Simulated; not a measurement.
# What PBE and RPA@PBE cost for ZnI2

ZnI2 has 3 atoms, and is taken here as neutral and with spin multiplicity 5, which need not be its ground state. A run at the RPA@PBE/def2-TZVP level (148 basis functions) needed 13 s, on 4 threads of an Arm Neoverse N1, building on an earlier run.

Neighbour distances: Zn–I 3.00 Å. Single points, run with an electronic-structure code. Settings: def2-TZVP (148 functions); unrestricted; no search from other starts; core potential; started from an earlier run. Each run used 4 threads of an Arm Neoverse N1.

| Method | Energy (hartree) | Correlation energy (hartree) | Wall time | Notes |
| --- | --- | --- | --- | --- |
| BLYP-D4 | −2374.62014 | – | 10 s |  |
| PBE-D4 | −2374.34672 | – | 9.0 s |  |
| B97M-V | −2374.24439 | – | 47 s |  |
| r²SCAN-D4 | −2374.85652 | – | 24 s |  |
| PBE0-D4 | −2374.41973 | – | 15 s |  |
| PBE-QIDH | −2373.83117 | – | 18 s | 17 frozen orbitals |
| MP2 | −2372.34795 | −1.32595 | 6.5 s | 17 frozen orbitals |
| RPA@PBE | −2372.63964 | −1.68035 | 13 s | 17 frozen orbitals |

No ratio to PBE-D4 is drawn for the higher levels, because of a start from an earlier run.

The RPA@PBE run was launched with `dft run in.yaml --threads 4 --pin off --events-out ev --progress --plain --max-ram 3916MiB`.

Each time is the wall time of a single run on a shared host, where other jobs can slow it. The times of the program are those of a development build of December 2026. Results belong to these settings; their convergence is not shown here.
